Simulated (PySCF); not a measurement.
# How long does PBE0 take for C5H7FO?

C5H7FO (SMILES CC1=CC(F)CO1) has 14 atoms, and is taken here as neutral and with spin multiplicity 1. An NMR calculation at the PBE0/pcSseg-1 level (154 basis functions) took 11 s in PySCF, on 1 thread of an Intel Xeon 6975P-C (Granite Rapids).

Neighbour distances: C–F 1.39 Å, C–O 1.35 to 1.42 Å, C–C 1.35 to 1.53 Å, C–H 1.09 to 1.10 Å. TDDFT calculation with polarisability, computed with PySCF 2.14.0 (with in-house routines). Settings: def2-SVPD (202 functions); density fitting; continuum solvent, dichloromethane. ωB97X-D (6 singlets) took 19 s on 1 thread of an Intel Xeon 6975P-C (Granite Rapids). Result: lowest singlet excitation 6.31 eV, HOMO–LUMO gap 10.65 eV.

The geometry is the same as above. NMR calculation, run with PySCF 2.14.0 (with in-house routines). Settings: pcSseg-1 (154 functions); density fitting; continuum solvent, dichloromethane. PBE0 took 11 s on 1 thread of an Intel Xeon 6975P-C (Granite Rapids). Result: mean C shielding 91.9 ppm, mean H shielding 27.56 ppm, HOMO–LUMO gap 7.10 eV.

Times are wall-clock times, each measured once on a shared host, where other jobs can slow it. Results belong to these settings; their convergence is not shown here.
